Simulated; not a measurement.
# The cost of calculations on GaAlSiH3Cl

GaAlSiH3Cl has 7 atoms, and is taken here as neutral and with spin multiplicity 1. A run at the r²SCAN-D4/def2-SVP level (101 basis functions) needed 6.0 s, on 1 thread of an Intel Xeon at 2.5 GHz (Skylake/Cascade Lake).

Neighbour distances include: Ga–Si 2.79 Å, Ga–Al 2.93 Å, Si–Cl 2.60 Å, Al–Cl 2.10 Å. Single points, run with an electronic-structure code. Each one ran with 1 thread of an Intel Xeon at 2.5 GHz (Skylake/Cascade Lake).
- r²SCAN-D4 (def2-SVP, 101 functions; no search from other starts): 6.0 s; energy −2918.08015 hartree, HOMO–LUMO gap 0.65 eV
- HF (STO-3G, 48 functions): 5.1 s; energy −2881.68335 hartree

No cost ratio is given, since the runs differ in settings.

The r²SCAN-D4/def2-SVP run was launched with `dft run input.yaml --threads 1 --pin off --max-ram 2610MiB --events-out events.jsonl --progress --plain --runs-dir runs`.

Times are wall-clock times, each measured once on a host shared with other jobs, which makes it rough. The program was a development build of December 2026, and later builds may differ in speed. Unless noted, its times include a search for a lower state from other starts. The results hold for the settings shown, and need not be converged.
